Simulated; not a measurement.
# The cost of calculations on LaAl2P3

The system is a crystal of composition LaAl2P3. A run at the r²SCAN level (6 atoms, 10×10×10 k mesh) took 21 s, on 2 threads of an Arm Neoverse V2. Every run below took under a minute.

Cell: 6 atoms, space group I4/mmm, edges of 8.141 Å, angles of 151.3°, 151.3° and 41°, 20.70 Å³ per atom. Single points with forces, stress and bands on a path, run with an electronic-structure code. Settings: a 10×10×10 k mesh; no spin polarisation. Each one ran with 2 threads of an Arm Neoverse V2.

| Method | Basis | Gap (eV) | Pressure (GPa) | Largest force (eV/Å) | Wall time |
| --- | --- | --- | --- | --- | --- |
| PBE | PAW, 420 eV | none | 0.4 | 0.079 | 9.1 s |
| r²SCAN | PAW, 500 eV | none | 0.0 | 0.015 | 21 s |

No ratio is drawn from the two times, since the runs differ in settings.

The r²SCAN run was launched with `dft run input.yaml --threads 2 --pin off --max-ram 3686MiB --backend cpu --events-out ev --progress --plain --runs-dir out`.

Each time is the wall time of a single run on a shared host, where other jobs can slow it. The program was a development build of December 2026, and later builds may differ in speed. The results hold for the settings shown, and need not be converged.
